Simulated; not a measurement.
# The cost of calculations on SnS2

The system is a crystal of composition SnS2. A run at the HSE06 level (6 atoms, 6×6×2 k mesh) took 38 s, on 4 threads of an Arm Neoverse V1. Every run below took under five minutes.

Cell: 6 atoms, space group P6_3/mmc, edges of 3.575, 3.575 and 12.386 Å, angles of 90°, 90° and 120°, 22.84 Å³ per atom. Single points with forces and stress, run with an electronic-structure code. Settings: no spin polarisation.

| Method | Basis | k mesh | Gap (eV) | Pressure (GPa) | Largest force (eV/Å) | Wall time | Hardware | Notes |
| --- | --- | --- | --- | --- | --- | --- | --- | --- |
| PBE | PAW, 420 eV | 12×12×2 | 0.23 | 2.9 | 0.207 | 8.7 s | 2 threads, AMD EPYC 7R13 (Zen 3) | also bands on a path |
| PBEsol | PAW, 420 eV | 6×6×2 | 0.16 | −0.1 | 0.058 | 1.5 s | 4 threads, Arm Neoverse V1 |  |
| r²SCAN | PAW, 500 eV | 12×12×2 | 0.48 | 0.9 | 0.044 | 11 s | 2 threads, AMD EPYC 7R13 (Zen 3) | also bands on a path |
| HSE06 | PAW, 420 eV | 6×6×2 | 1.02 | −0.3 | 0.320 | 38 s | 4 threads, Arm Neoverse V1 |  |
| PBE0 | PAW, 420 eV | 6×6×2 | 1.71 | −0.5 | 0.347 | 78 s | 1 × NVIDIA H100 + 2 threads, AMD EPYC 7R13 (Zen 3) | also bands on a path |

With matching settings and hardware, HSE06 took about 26 times as long as PBEsol. No ratio to PBEsol is drawn for r²SCAN or PBE0, since the runs differ in hardware and settings. From PBEsol to HSE06 the gap goes from 0.16 to 1.02 eV.

Starting cell: 6 atoms, space group P6_3/mmc, edges of 3.585, 3.585 and 11.999 Å, angles of 90°, 90° and 120°, 22.26 Å³ per atom. Relaxations of cell and atoms, computed with an electronic-structure code. Settings: a 12×12×2 k mesh; no spin polarisation. Hardware for each run: 2 threads of an AMD EPYC 7R13 (Zen 3).

| Method | Basis | Relaxed volume (Å³/atom) | Gap (eV) | Wall time |
| --- | --- | --- | --- | --- |
| PBE-D4 | PAW, 420 eV | 22.25 | none | 15 s |
| r²SCAN+rVV10 | PAW, 500 eV | 22.84 | 0.45 | 69 s |

No ratio is drawn from the two times, since the runs differ in settings.

The HSE06 run was launched with `dft run input.yaml --threads 4 --pin off --max-ram 4608MiB --backend cpu --events-out ev --progress --plain --runs-dir out`.

Each time is the wall time of a single run on a shared host, where other jobs can slow it. Other jobs may have used the GPU too. The program was a development build of December 2026, and later builds may differ in speed. Gaps are read on the k mesh, which can miss the band edges. Results belong to these settings; their convergence is not shown here.
